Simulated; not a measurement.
# Timings for Mg8Ga7Al9O32: PBEsol and HSE06

The system is a periodic cell of composition Mg8Ga7Al9O32. A run at the HSE06 level (56 atoms, 1×1×1 k mesh) needed 79 s, on 7 threads of an Arm Neoverse V2. Every run below took under five minutes.

Cell: 56 atoms, space group R3m, edges of 8.220 Å, angles of 90°, 9.92 Å³ per atom. Single point with forces, populations and analysis of states, computed with an electronic-structure code. Settings: plane waves to 420 eV with PAW; a 1×1×1 k mesh; no spin polarisation. HSE06 took 79 s on 7 threads of an Arm Neoverse V2. Result: gap 5.98 eV, largest force 0.174 eV/Å.

Starting cell: 56 atoms, edges of 8.218 Å, angles of 90°, 9.91 Å³ per atom. Relaxation of the atoms and part of the cell, computed with an electronic-structure code. Further output: populations. Settings: plane waves to 420 eV with PAW; a 1×1×1 shifted k mesh; no spin polarisation; symmetry off. PBEsol took 28 s on 7 threads of an Arm Neoverse V2. Result: relaxed volume 9.92 Å³/atom, gap 5.10 eV.

The HSE06 run was launched with `dft run in.yaml --threads 7 --pin off --max-ram 13300MiB --runs-dir r --events-out ev --progress --plain`.

Each time is the wall time of a single run on a shared host, where other jobs can slow it. The times of the program are those of a development build of December 2026. Gaps are read on the k mesh, which can miss the band edges. The 1×1×1 mesh is coarse, and a denser one would cost more. The results hold for the settings shown, and need not be converged.
